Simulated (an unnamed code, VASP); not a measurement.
# SrI: results and run times by method

The system is a crystal of composition SrI. A relaxation of cell and atoms at the r²SCAN level (2 atoms, 12×12×12 k mesh) took 21 s in the unnamed code, on 1 thread of an AMD EPYC 9R45 (Zen 5).

Starting cell: 2 atoms, space group Fm-3m, edges of 4.674 Å, angles of 60°, 36.11 Å³ per atom. Relaxation of cell and atoms, run with the unnamed code. Settings: plane waves to 500 eV with PAW; a 12×12×12 k mesh; no spin polarisation. r²SCAN took 21 s on 1 thread of an AMD EPYC 9R45 (Zen 5). Result: relaxed volume 36.98 Å³/atom, no gap.

Another cell: 2 atoms, space group Fm-3m, edges of 4.603 Å, angles of 60°, 34.49 Å³ per atom. Single point, run with VASP 6.6.1. Settings: plane waves to 500 eV with PAW (I, Sr_sv); a 6×6×6 k mesh; no spin polarisation; PBEsol. Result: no gap, pressure 0.6 GPa.

A busy host probably lengthened the run of PBEsol.

The r²SCAN run was launched with `dft run input.yaml --threads 1 --pin off --max-ram 2560MiB --backend cpu --events-out ev --progress --plain --runs-dir out`.

Times are wall-clock times, each measured once on a shared host, where other jobs can slow it. The times of the unnamed code are those of a development build of December 2026. The results hold for the settings shown, and need not be converged.
